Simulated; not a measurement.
# Timings for Si7PH16: PBE, RPA@PBE and more

Si7PH16 has 24 atoms, and is taken here with a charge of +1 and with spin multiplicity 1. A run at the RPA@PBE/def2-SVP level (224 basis functions) took 24 s, on 4 threads of an AMD EPYC 7571, building on an earlier run. Every run below took under a minute.

Neighbour distances: Si–P 2.31 Å, Si–Si 2.35 Å, P–H 1.42 Å, Si–H 1.49 to 1.50 Å. Single points, run with an electronic-structure code. Settings: no search from other starts; started from an earlier run. Each one ran with 4 threads of an AMD EPYC 7571.

| Method | Basis | Energy (hartree) | Correlation energy (hartree) | HOMO–LUMO gap (eV) | Wall time | Notes |
| --- | --- | --- | --- | --- | --- | --- |
| PBE-D4 | def2-SVP (224 functions) | −2375.24563 | – | 4.59 | 11 s |  |
| r²SCAN-D4 | def2-TZVP (392 functions) | −2377.06634 | – | 4.89 | 41 s |  |
| PBE0-D4 | def2-SVP (224 functions) | −2375.49458 | – | 6.44 | 19 s |  |
| MP2 | def2-SVP (224 functions) | −2372.43084 | −0.81089 | – | 17 s | 40 frozen orbitals |
| RPA@PBE | def2-SVP (224 functions) | −2373.13414 | −1.61139 | – | 24 s | 40 frozen orbitals |

No ratio to PBE-D4/def2-SVP is drawn for the higher levels, because of different settings or a start from an earlier run.

The RPA@PBE/def2-SVP run was launched with `dft run in.yaml --threads 4 --pin off --events-out ev --progress --plain --max-ram 6963MiB`.

Each time is the wall time of a single run on a host shared with other jobs, which makes it rough. The times of the program are those of a development build of December 2026. The results hold for the settings shown, and need not be converged.
